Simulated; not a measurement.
# The cost of calculations on Be2S2

Be2S2 has 4 atoms, and is taken here as neutral and with spin multiplicity 1. A run at the CCSD(T)/def2-TZVPP level (122 basis functions) took 6.0 s, on 2 threads of an Arm Neoverse V2, building on an earlier run.

Neighbour distances: S–S 2.17 Å, Be–S 1.94 Å, Be–Be 1.99 Å. Single points, computed with an electronic-structure code. Settings: no search from other starts; started from an earlier run. Each run used 2 threads of an Arm Neoverse V2.

| Method | Basis | Energy (hartree) | Correlation energy (hartree) | HOMO–LUMO gap (eV) | Dipole (D) | Wall time | Notes |
| --- | --- | --- | --- | --- | --- | --- | --- |
| PBE-D4 | def2-TZVP (112 functions) | −825.49906 | – | 1.97 | 2.05 | 1.1 s | also forces |
| r²SCAN-D4 | def2-TZVP (112 functions) | −825.81883 | – | 2.38 | – | 2.0 s |  |
| BHLYP-D4 | def2-TZVP (112 functions) | −825.88355 | – | 5.45 | – | 1.1 s |  |
| PBE0-D4 | def2-TZVP (112 functions) | −825.56852 | – | 3.79 | – | 1.1 s |  |
| B2PLYP | def2-TZVP (112 functions) | −825.61574 | – | – | – | 2.1 s | 10 frozen orbitals |
| CCSD(T) | def2-TZVPP (122 functions) | −824.88430 | −0.53298 | – | – | 6.0 s | 10 frozen orbitals |

No ratio to PBE-D4/def2-TZVP is drawn for the higher levels, since the runs differ in settings.

The CCSD(T)/def2-TZVPP run was launched with `dft run in.yaml --threads 2 --pin off --events-out ev --progress --plain --max-ram 4352MiB`.

Times are wall-clock times, each measured once on a shared host, where other jobs can slow it. The times of the program are those of a development build of December 2026. Results belong to these settings; their convergence is not shown here.
